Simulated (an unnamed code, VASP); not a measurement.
# The cost of calculations on Rb3LuCl6

The system is a periodic cell of composition Rb3LuCl6. A relaxation of cell and atoms at the r²SCAN+rVV10 level (10 atoms, 6×4×4 k mesh) finished in 4.2 min in the unnamed code, on 4 threads of an Arm Neoverse V2.

Starting cell: 10 atoms, edges of 4.141, 8.495 and 10.514 Å, angles of 80.2°, 112.9° and 103.7°, 32.98 Å³ per atom. Relaxation of cell and atoms, computed with the unnamed code. Further output: fields on a grid. Settings: plane waves to 500 eV with PAW; a 6×4×4 k mesh; no spin polarisation. r²SCAN+rVV10 took 4.2 min on 4 threads of an Arm Neoverse V2. Result: relaxed volume 32.73 Å³/atom, gap 3.72 eV.

The cell is the same as at the start above. Single point with forces and stress, computed with VASP 6.6.1. Settings: plane waves to 600 eV with PAW (Cl, Lu, Rb_sv); a 4×4×2 k mesh; no spin polarisation; PBEsol. Result: gap 3.33 eV, pressure 0.1 GPa, largest force 0.037 eV/Å.

The r²SCAN+rVV10 run was launched with `dft run input.yaml --threads 4 --pin off --max-ram 4608MiB --backend cpu --events-out ev --progress --plain --runs-dir out`.

Each time is the wall time of a single run on a host shared with other jobs, which makes it rough. The unnamed code was a development build of December 2026, and later builds may differ in speed. Gaps are read on the k mesh, which can miss the band edges. Results belong to these settings; their convergence is not shown here.
